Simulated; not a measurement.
# WH7F at 2 levels of theory: results, times and hardware

WH7F has 9 atoms, and is taken here as neutral and with spin multiplicity 1. A geometry optimisation at the PBE0/def2-mTZVP level (76 basis functions) finished in 25 s, on 1 thread of an AMD EPYC 9R45 (Zen 5). Every run below took under a minute.

Neighbour distances at the start: W–H 1.63 to 1.72 Å, F–H 0.92 Å. No bond of normal length joins WH6 and HF, which come within 1.85 Å. Geometry optimisation, run with an electronic-structure code. Settings: def2-mTZVP (76 functions); core potential. PBE0 took 25 s on 1 thread of an AMD EPYC 9R45 (Zen 5). Result: energy −170.90239 hartree, dipole 6.11 D.

Neighbour distances at the start: W–H 1.67 to 1.73 Å, F–H 0.93 Å. No bond of normal length joins WH6 and HF, which come within 1.86 Å. Geometry optimisation, run with an electronic-structure code. Settings: def2-SVP (81 functions); core potential. r²SCAN-D4 took 21 s on 2 threads of an Arm Neoverse V1. Result: energy −170.91451 hartree, dipole 1.47 D.

The PBE0/def2-mTZVP run was launched with `dft run input.yaml --threads 1 --pin off --max-ram 2048MiB --backend cpu --events-out ev --progress --plain --runs-dir out`.

Each time is the wall time of a single run on a host shared with other jobs, which makes it rough. The times of the program are those of a development build of December 2026. Unless noted, its times include a search for a lower state from other starts. The results hold for the settings shown, and need not be converged.
